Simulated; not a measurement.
# How long does CCSD(T) take for Os2O2?

Os2O2 has 4 atoms, and is taken here with a charge of +1 and with spin multiplicity 4, which need not be its ground state. A run at the CCSD(T)/def2-SVP level (92 basis functions) took 61 s, on 4 threads of an Arm Neoverse V1, building on an earlier run. Every run below took under five minutes.

Neighbour distances: Os–Os 2.44 Å, Os–O 1.65 to 1.91 Å. Single points, run with an electronic-structure code. Settings: unrestricted; no search from other starts; core potential; started from an earlier run. Hardware for each run: 4 threads of an Arm Neoverse V1.

| Method | Basis | Energy (hartree) | Correlation energy (hartree) | Wall time | Notes |
| --- | --- | --- | --- | --- | --- |
| BLYP-D4 | def2-TZVP (142 functions) | −331.53495 | – | 4.2 s |  |
| PBE-D4 | def2-TZVP (142 functions) | −331.50422 | – | 3.2 s |  |
| r²SCAN-D4 | def2-TZVP (142 functions) | −331.56292 | – | 8.5 s |  |
| HF | def2-TZVP (142 functions) | −329.15706 | – | 4.8 s |  |
| PBE0-D4 | def2-TZVP (142 functions) | −331.34009 | – | 9.0 s |  |
| r²SCANh-D4 | def2-TZVP (142 functions) | −331.48584 | – | 18 s |  |
| ωB97M-V | def2-TZVP (142 functions) | −331.26696 | – | 48 s |  |
| B2PLYP | def2-TZVP (142 functions) | −331.10194 | – | 8.5 s | 2 frozen orbitals |
| MP2 | def2-TZVP (142 functions) | −330.42626 | −1.26921 | 5.5 s | 2 frozen orbitals |
| RPA@PBE | def2-TZVP (142 functions) | −330.84092 | −1.86488 | 6.0 s | 2 frozen orbitals |
| CCSD(T) | def2-SVP (92 functions) | −329.99754 | −1.07188 | 61 s | 2 frozen orbitals |

No ratio to PBE-D4/def2-TZVP is drawn for the higher levels, because of different settings or a start from an earlier run. ⟨S²⟩ of the unrestricted determinant reaches 5.02, against 3.75 for a pure spin state. The T1 diagnostic reaches 0.054, so coupled cluster is less dependable here than usual.

The CCSD(T)/def2-SVP run was launched with `dft run in.yaml --threads 4 --pin off --events-out ev --progress --plain --max-ram 3916MiB`.

Times are wall-clock times, each measured once on a shared host, where other jobs can slow it. The times of the program are those of a development build of December 2026. Results belong to these settings; their convergence is not shown here.
